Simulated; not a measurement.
# Cr2CoO4: results and run times by method

The system is a crystal of composition Cr2CoO4. A run at the r²SCAN level (7 atoms, 8×8×8 k mesh) finished in 5.6 min, on 1 thread of an Arm Neoverse V1. Every run below took under ten minutes.

Cell: 7 atoms, space group P-42m, edges of 4.554, 4.554 and 4.136 Å, angles of 90°, 12.26 Å³ per atom. Single points with forces, stress and populations, run with an electronic-structure code. Settings: an 8×8×8 k mesh; spin-polarised. Each one ran with 1 thread of an Arm Neoverse V1.

| Method | Basis | Gap (eV) | Pressure (GPa) | Net moment (μB) | Wall time | Notes |
| --- | --- | --- | --- | --- | --- | --- |
| PBE | PAW, 420 eV | none | 0.0 | 3.00 | 5.3 min | started from an earlier run; also bands on a path, DOS, Bader charges and fields on a grid |
| r²SCAN | PAW, 500 eV | none | 0.1 | 3.00 | 5.6 min |  |

No ratio is drawn from the two times, since the runs differ in settings.

The r²SCAN run was launched with `dft run input.yaml --threads 1 --pin off --max-ram 2560MiB --backend cpu --events-out ev --progress --plain --runs-dir out`.

Times are wall-clock times, each measured once on a shared host, where other jobs can slow it. The times of the program are those of a development build of December 2026. With spin, its times can include a search for a lower state. Some runs may not have reached the lowest state. The results hold for the settings shown, and need not be converged.
